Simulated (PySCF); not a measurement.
# KGeH2F2: results and run times by method

KGeH2F2 has 6 atoms, and is taken here with a charge of +1 and with spin multiplicity 1. An NMR calculation at the PBE0/pcSseg-1 level (123 basis functions) took 8.4 s in PySCF, on 1 thread of an Arm Neoverse V1.

Neighbour distances: K–Ge 3.57 Å, Ge–F 1.76 Å, K–F 2.67 Å, Ge–H 1.52 Å. NMR calculation, run with PySCF 2.14.0 (with in-house routines). Settings: pcSseg-1 (123 functions); density fitting. PBE0 took 8.4 s on 1 thread of an Arm Neoverse V1. Result: mean H shielding 24.83 ppm, HOMO–LUMO gap 9.77 eV.

The geometry is the same as above. Single point, computed with PySCF 2.14.0 (with in-house routines). Settings: def2-TZVP (155 functions); density fitting. ωB97X-D3(BJ) took 6.5 s on 1 thread of an Arm Neoverse V1. Result: energy −2877.79950 hartree, HOMO–LUMO gap 13.51 eV.

Times are wall-clock times, each measured once on a shared host, where other jobs can slow it. The results hold for the settings shown, and need not be converged.
